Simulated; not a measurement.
# C5H7F at 8 levels of theory: results, times and hardware

C5H7F (SMILES C=C=C(F)CC) has 13 atoms, and is taken here as neutral and with spin multiplicity 1. A run at the CCSD(T)/def2-TZVPP level (284 basis functions) took 6.1 min, on 4 threads of an Arm Neoverse V1.

Neighbour distances: C–F 1.35 Å, C–C 1.30 to 1.52 Å, C–H 1.09 to 1.10 Å. Single points, computed with an electronic-structure code. Each one ran with 4 threads of an Arm Neoverse V1.

| Method | Basis | Energy (hartree) | Correlation energy (hartree) | HOMO–LUMO gap (eV) | Dipole (D) | Wall time | Notes |
| --- | --- | --- | --- | --- | --- | --- | --- |
| PBE-D4 | def2-TZVPP (284 functions) | −294.28735 | – | 4.47 | 1.55 | 3.2 s | also forces |
| r²SCAN-D4 | def2-TZVPP (284 functions) | −294.47716 | – | 4.90 | 1.63 | 6.0 s | also forces |
| PBE0-D4 | def2-TZVPP (284 functions) | −294.30727 | – | 6.74 | – | 3.5 s |  |
| ωB97M-V | def2-TZVPP (284 functions) | −294.51614 | – | 11.12 | 1.67 | 13 s | also forces |
| ωB97X-V | def2-TZVPP (284 functions) | −294.54440 | – | 11.35 | – | 9.0 s |  |
| B2PLYP | def2-TZVPP (284 functions) | −294.40219 | – | – | – | 7.5 s | 6 frozen orbitals |
| MP2 | def2-QZVPP (552 functions) | −294.05120 | −1.13775 | – | – | 40 s | 6 frozen orbitals |
| CCSD(T) | def2-TZVPP (284 functions) | −294.05145 | −1.15082 | – | – | 6.1 min | 6 frozen orbitals |

With matching settings and hardware, r²SCAN-D4/def2-TZVPP took about 1.9 times as long as PBE-D4/def2-TZVPP, and ωB97M-V/def2-TZVPP about 4.1 times. No ratio to PBE-D4/def2-TZVPP is drawn for the other higher levels, since the runs differ in settings.

The CCSD(T)/def2-TZVPP run was launched with `dft run in.yaml --threads 4 --pin off --events-out ev --progress --plain --max-ram 10444MiB`.

Times are wall-clock times, each measured once on a host shared with other jobs, which makes it rough. The program was a development build of December 2026, and later builds may differ in speed. Unless noted, its times include a search for a lower state from other starts. The results hold for the settings shown, and need not be converged.
